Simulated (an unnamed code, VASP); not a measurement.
# How long does HSE06 take for GeSi7?

The system is a periodic cell of composition GeSi7. A run at the HSE06 level (64 atoms, 1×1×1 k mesh) finished in 5.1 min in the unnamed code, on 7 threads of an Arm Neoverse V2.

Cell: 64 atoms, space group P1, edges of 10.920 Å, angles of 90°, 20.35 Å³ per atom. Single point with forces, populations and analysis of states, run with the unnamed code. Settings: plane waves to 420 eV with PAW; a 1×1×1 k mesh; no spin polarisation. HSE06 took 5.1 min on 7 threads of an Arm Neoverse V2. Result: gap 1.21 eV, largest force 0.099 eV/Å.

The cell is the same as above. Single point with forces, stress and fields on a grid, run with VASP 6.6.1. Settings: plane waves to 520 eV with PAW (Ge_d, Si); a 1×1×1 shifted k mesh; no spin polarisation; symmetry off. PBEsol result: gap 1.01 eV, pressure 0.1 GPa, largest force 0.072 eV/Å.

The HSE06 run was launched with `dft run in.yaml --threads 7 --pin off --max-ram 26600MiB --runs-dir r --events-out ev --progress --plain`.

Times are wall-clock times, each measured once on a shared host, where other jobs can slow it. The unnamed code was a development build of December 2026, and later builds may differ in speed. Gaps are read on the k mesh, which can miss the band edges. The results hold for the settings shown, and need not be converged.
